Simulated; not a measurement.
# How long does B3LYP take for C2H9NOSi2?

C2H9NOSi2 (SMILES C=N[SiH](O)[SiH2]C) has 15 atoms, and is taken here as neutral and with spin multiplicity 1. A geometry optimisation at the B3LYP/STO-3G level (47 basis functions) finished in 39 s, on 1 thread of an AMD EPYC 9R45 (Zen 5).

Neighbour distances at the start include: Si–Si 2.36 Å, Si–O 1.61 Å, Si–N 1.75 Å, Si–C 1.87 Å. Geometry optimisations, computed with an electronic-structure code. Settings: STO-3G (47 functions).

| Method | Energy (hartree) | Dipole (D) | Wall time | Hardware | Notes |
| --- | --- | --- | --- | --- | --- |
| B3LYP | −781.17783 | 1.17 | 39 s | 1 thread, AMD EPYC 9R45 (Zen 5) |  |
| PBE0-D4 | −780.73585 | 1.30 | 89 s | 1 thread, Arm Neoverse V2 | no search from other starts |

No ratio is drawn from the two times, since the runs differ in hardware and settings.

The B3LYP run was launched with `dft run input.yaml --threads 1 --pin off --max-ram 2048MiB --backend cpu --events-out ev --progress --plain --runs-dir out`.

Each time is the wall time of a single run on a shared host, where other jobs can slow it. The program was a development build of December 2026, and later builds may differ in speed. Unless noted, its times include a search for a lower state from other starts. Results belong to these settings; their convergence is not shown here.
